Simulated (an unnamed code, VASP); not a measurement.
The cost of calculations on HgCd2

The system is a crystal of composition HgCd2. A run at the HSE06 level (3 atoms, 5×5×5 k mesh) needed 61 min in VASP, with 4 MPI ranks on an Intel Xeon Platinum 8375C (Ice Lake).

Starting cell: 3 atoms, space group I4/mmm, edges of 5.146 Å, angles of 134°, 134° and 67°, 23.09 Å³ per atom. Relaxations of cell and atoms, run with the unnamed code. Settings: a 16×16×16 k mesh; no spin polarisation.

Method      Basis        Relaxed volume (Å³/atom)  Gap (eV)
PBE-D3(BJ)  PAW, 420 eV  22.22                     none
r²SCAN      PAW, 500 eV  22.82                     none

The cell is the same as at the start above. Single points with forces and stress, computed with VASP 6.6.1. Settings: no spin polarisation.

Method  Basis                 k mesh    Gap (eV)  Pressure (GPa)  Largest force (eV/Å)  Wall time  Hardware                                                 Notes
LDA     PAW (Cd, Hg), 520 eV  11×11×11  none      −4.4            0.035                 2.5 min    1 MPI rank, Intel Xeon Platinum 8488C (Sapphire Rapids)  also fields on a grid
HSE06   PAW (Cd, Hg), 400 eV  5×5×5     none      0.2             0.100                 61 min     4 MPI ranks, Intel Xeon Platinum 8375C (Ice Lake)

No ratio is drawn from the two times, since the runs differ in hardware and settings. The time of HSE06 includes a first step with PBE, which took 8.9 s.

Each step of the HSE06 run was launched with:
    mpirun -np 4 vasp_std > vasp.out

Each time is the wall time of a single run on a host shared with other jobs, which makes it rough. The unnamed code was a development build of December 2026. The results hold for the settings shown, and need not be converged.
